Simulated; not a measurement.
What PBE and r²SCAN cost for Ba5P4

The system is a crystal of composition Ba5P4. A relaxation of cell and atoms at the r²SCAN level (18 atoms, 4×4×4 k mesh) needed 3.2 min, on 4 threads of an Arm Neoverse V1. Every run below took under ten minutes.

Starting cell: 18 atoms, space group Cmce, edges of 9.367, 9.367 and 8.511 Å, angles of 90°, 90° and 53.5°, 33.34 Å³ per atom. Relaxations of cell and atoms, run with an electronic-structure code. Settings: a 4×4×4 k mesh; no spin polarisation.

Method  Basis        Relaxed volume (Å³/atom)  Gap (eV)  Wall time  Hardware                                             Notes
PBE     PAW, 420 eV  32.94                     0.97      8.5 min    1 thread, Intel Xeon Platinum 8259CL (Cascade Lake)  also fields on a grid
r²SCAN  PAW, 500 eV  32.89                     1.19      3.2 min    4 threads, Arm Neoverse V1

No cost ratio is given, since the runs differ in hardware and settings.

The r²SCAN run was launched with:
    dft run input.yaml --threads 4 --pin off --max-ram 8192MiB --backend cpu --events-out ev --progress --plain --runs-dir out

Each time is the wall time of a single run on a host shared with other jobs, which makes it rough. The times of the program are those of a development build of December 2026. Gaps are read on the k mesh, which can miss the band edges. Results belong to these settings; their convergence is not shown here.
